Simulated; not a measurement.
# What PBE and CCSD(T) cost for Si2N2H7S

Si2N2H7S (SMILES N[SiH]S[SiH2]N) has 12 atoms, and is taken here as neutral and with spin multiplicity 2. A run at the CCSD(T)/def2-TZVPP level (286 basis functions) took 14 s, on one NVIDIA H100 GPU and 2 threads of an AMD EPYC 7R13 (Zen 3). Every run below took under a minute.

Neighbour distances: Si–S 2.13 to 2.16 Å, Si–N 1.71 to 1.73 Å, Si–H 1.48 to 1.50 Å, N–H 1.01 Å. Single points, computed with an electronic-structure code. Settings: unrestricted. Hardware for each run: one NVIDIA H100 GPU and 2 threads of an AMD EPYC 7R13 (Zen 3).

| Method | Basis | Energy (hartree) | Correlation energy (hartree) | Dipole (D) | Wall time | Notes |
| --- | --- | --- | --- | --- | --- | --- |
| PBE-D4 | def2-TZVPP (286 functions) | −1090.45040 | – | 3.30 | 4.6 s | also forces |
| r²SCAN-D4 | def2-TZVPP (286 functions) | −1090.91354 | – | 3.34 | 3.2 s | also forces |
| B3LYP-D4 | def2-TZVPP (286 functions) | −1091.13046 | – | 3.23 | 4.6 s | also forces |
| PBE0-D4 | def2-TZVPP (286 functions) | −1090.54764 | – | – | 4.9 s |  |
| ωB97M-V | def2-TZVPP (286 functions) | −1090.93297 | – | 3.23 | 5.5 s | also forces |
| B2PLYP | def2-TZVPP (286 functions) | −1090.58903 | – | – | 4.1 s | 17 frozen orbitals |
| MP2 | def2-QZVPP (534 functions) | −1089.47256 | −0.89853 | – | 6.5 s | 17 frozen orbitals |
| CCSD(T) | def2-TZVPP (286 functions) | −1089.46484 | −0.92585 | – | 14 s | 17 frozen orbitals |

No ratio to PBE-D4/def2-TZVPP is drawn for the higher levels, because of different settings or searches for a lower state.

The CCSD(T)/def2-TZVPP run was launched with `dft run in.yaml --threads 2 --pin off --events-out ev --progress --plain --max-ram 32768MiB --backend cuda --devices 0, --max-vram 18GiB`.

Times are wall-clock times, each measured once on a host shared with other jobs, which makes it rough. Other jobs may have used the GPU too. The program was a development build of December 2026, and later builds may differ in speed. Unless noted, its times include a search for a lower state from other starts. Results belong to these settings; their convergence is not shown here.
